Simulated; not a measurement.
# Timings for BSi2H3: PBE, CCSD(T) and more

BSi2H3 has 6 atoms, and is taken here as neutral and with spin multiplicity 1. A run at the CCSD(T)/def2-TZVPP level (157 basis functions) needed 19 s, on 2 threads of an Arm Neoverse N1. Every run below took under a minute.

Neighbour distances: B–Si 1.83 to 1.84 Å, Si–H 1.48 to 1.49 Å, B–H 1.28 Å. Single points, run with an electronic-structure code. Settings: def2-TZVPP (157 functions). Each run used 2 threads of an Arm Neoverse N1.
- PBE-D4: 2.5 s; energy −605.20680 hartree
- r²SCAN-D4: 5.5 s; energy −605.46603 hartree
- B3LYP-D4: 3.2 s; energy −605.59253 hartree
- PBE0-D4: 3.0 s; energy −605.26125 hartree, HOMO–LUMO gap 4.29 eV
- ωB97M-V: 11 s; energy −605.47866 hartree
- CCSD(T) (11 frozen orbitals): 19 s; energy −604.57133 hartree, correlation energy −0.39206 hartree

On like hardware and at like settings, r²SCAN-D4 took about 2.2 times as long as PBE-D4, ωB97M-V about 4.5 times and CCSD(T) about 7.5 times.

The CCSD(T) run was launched with `dft run in.yaml --threads 2 --pin off --events-out ev --progress --plain --max-ram 4352MiB`.

Times are wall-clock times, each measured once on a shared host, where other jobs can slow it. The program was a development build of December 2026, and later builds may differ in speed. Unless noted, its times include a search for a lower state from other starts. The results hold for the settings shown, and need not be converged.
